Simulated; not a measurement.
# What PBE and MP2 cost for C6H14N2Ni

C6H14N2Ni has 23 atoms, and is taken here as neutral and with spin multiplicity 3, which need not be its ground state. A run at the MP2/def2-SVP level (213 basis functions) finished in 12 s, on 4 threads of an Intel Xeon 6975P-C (Granite Rapids), building on an earlier run.

Neighbour distances include: Ni–N 1.94 to 1.96 Å, Ni–C 1.92 to 1.93 Å, C–N 1.33 to 1.44 Å, C–C 1.42 Å. Single points, run with an electronic-structure code. Settings: unrestricted; no search from other starts; started from an earlier run. Each run used 4 threads of an Intel Xeon 6975P-C (Granite Rapids).

| Method | Basis | Energy (hartree) | Correlation energy (hartree) | Wall time | Notes |
| --- | --- | --- | --- | --- | --- |
| PBE-D4 | def2-TZVP (377 functions) | −1854.34080 | – | 11 s |  |
| revPBE-D4 | def2-TZVP (377 functions) | −1854.87720 | – | 11 s |  |
| r²SCAN-D4 | def2-TZVP (377 functions) | −1854.79775 | – | 17 s |  |
| PBE0-D4 | def2-TZVP (377 functions) | −1854.34112 | – | 77 s |  |
| ωB97M-V | def2-TZVP (377 functions) | −1854.71427 | – | 3.0 min |  |
| MP2 | def2-SVP (213 functions) | −1852.09388 | −1.53977 | 12 s | 13 frozen orbitals |

No ratio to PBE-D4/def2-TZVP is drawn for the higher levels, because of different settings or a start from an earlier run. ⟨S²⟩ of the unrestricted determinant reaches 2.79, against 2.00 for a pure spin state.

The MP2/def2-SVP run was launched with `dft run in.yaml --threads 4 --pin off --events-out ev --progress --plain --max-ram 9574MiB`.

Times are wall-clock times, each measured once on a shared host, where other jobs can slow it. The program was a development build of December 2026, and later builds may differ in speed. Results belong to these settings; their convergence is not shown here.
